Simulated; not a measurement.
# The cost of calculations on CH5ClOSSi

CH5ClOSSi (SMILES CCl.O[Si]S) has 10 atoms, and is taken here as neutral and with spin multiplicity 1. A run at the CCSD(T)/6-31G* level (97 basis functions) needed 17 s, on 1 thread of an Intel Xeon at 2.5 GHz (Skylake/Cascade Lake). Every run below took under a minute.

Neighbour distances include: Si–S 2.20 Å, C–Cl 1.78 Å, Si–O 1.61 Å, S–H 1.33 Å. No bond of normal length joins SiH2SO and CH3Cl, which come within 2.29 Å. Single points, computed with an electronic-structure code. Settings: 6-31G* (97 functions). Each one ran with 1 thread of an Intel Xeon at 2.5 GHz (Skylake/Cascade Lake).

| Method | Energy (hartree) | Correlation energy (hartree) | Wall time | Notes |
| --- | --- | --- | --- | --- |
| BLYP | −1264.14882 | – | 5.4 s |  |
| PBE | −1263.55006 | – | 5.1 s |  |
| HF | −1261.58174 | – | 3.9 s |  |
| B3LYP | −1264.25307 | – | 6.6 s |  |
| ωB97M-V | −1264.08809 | – | 25 s |  |
| ωB97X | −1264.15404 | – | 19 s |  |
| B2PLYP | −1263.65392 | – | 10 s | 17 frozen orbitals |
| RPA@PBE | −1262.58355 | −1.04668 | 8.4 s | 17 frozen orbitals |
| CCSD(T) | −1262.29608 | −0.71434 | 17 s | 17 frozen orbitals |

On like hardware and at like settings, ωB97M-V took about 4.9 times as long as PBE, B2PLYP about 2.0 times and RPA@PBE about 1.6 times. No ratio to PBE is drawn for CCSD(T), since the runs differ in settings.

The CCSD(T) run was launched with `dft run run.yaml --threads 1 --pin off --max-ram 2610MiB --events-out events.jsonl --progress --plain --runs-dir runs`.

Each time is the wall time of a single run on a host shared with other jobs, which makes it rough. The program was a development build of December 2026, and later builds may differ in speed. Unless noted, its times include a search for a lower state from other starts. Results belong to these settings; their convergence is not shown here.
